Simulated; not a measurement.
# C5F3O5SiW: results and run times by method

C5F3O5SiW has 15 atoms, and is taken here with a charge of −1 and with spin multiplicity 3, which need not be its ground state. A run at the PBE0-D4/def2-SVP level (232 basis functions) finished in 32 s, on 4 threads of an Intel Xeon at 2.5 GHz, building on an earlier run.

Neighbour distances: W–Si 2.51 Å, W–C 1.99 to 2.11 Å, Si–F 1.63 to 1.64 Å, C–O 1.16 to 1.17 Å. Single points, computed with an electronic-structure code. Settings: def2-SVP (232 functions); unrestricted; no search from other starts; core potential; started from an earlier run. Each run used 4 threads of an Intel Xeon at 2.5 GHz.
- PBE-D4: 16 s; energy −1221.40616 hartree
- r²SCAN-D4: 36 s; energy −1221.96132 hartree
- PBE0-D4: 32 s; energy −1221.31902 hartree

No ratio to PBE-D4 is drawn for r²SCAN-D4 or PBE0-D4, because of a start from an earlier run. The highest filled level lies above zero in at least one run, where the extra charge is then held only by the finite basis.

The PBE0-D4 run was launched with `dft run in.yaml --threads 4 --pin off --events-out ev --progress --plain --max-ram 9574MiB`.

Times are wall-clock times, each measured once on a shared host, where other jobs can slow it. The program was a development build of December 2026, and later builds may differ in speed. Results belong to these settings; their convergence is not shown here.
